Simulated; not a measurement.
# What PBE0 and CCSD(T) cost for C4H8Au

C4H8Au has 13 atoms, and is taken here with a charge of +1 and with spin multiplicity 1. A run at the CCSD(T)/def2-SVP level (128 basis functions) finished in 73 s, on 2 threads of an Intel Xeon at 2.5 GHz (Skylake/Cascade Lake). Every run below took under five minutes.

Neighbour distances: Au–C 2.13 to 2.51 Å, C–C 1.44 to 1.50 Å, C–H 1.10 to 1.12 Å. Single points, run with an electronic-structure code. Settings: core potential. Each run used 2 threads of an Intel Xeon at 2.5 GHz (Skylake/Cascade Lake).
- PBE0 (def2-SVPD, 179 functions; also forces): 14 s; energy −292.39541 hartree, HOMO–LUMO gap 4.90 eV
- MP2 (def2-TZVPP, 292 functions; 4 frozen orbitals): 24 s; energy −292.01748 hartree, correlation energy −1.27813 hartree
- CCSD(T) (def2-SVP, 128 functions; 4 frozen orbitals): 73 s; energy −291.51627 hartree, correlation energy −0.95492 hartree

No ratio to PBE0/def2-SVPD is drawn for MP2/def2-TZVPP or CCSD(T)/def2-SVP, since the runs differ in settings.

The CCSD(T)/def2-SVP run was launched with `dft run input.yaml --threads 2 --pin off --max-ram 4350MiB --events-out events.jsonl --progress --plain --runs-dir runs`.

Each time is the wall time of a single run on a host shared with other jobs, which makes it rough. The program was a development build of December 2026, and later builds may differ in speed. Unless noted, its times include a search for a lower state from other starts. The results hold for the settings shown, and need not be converged.
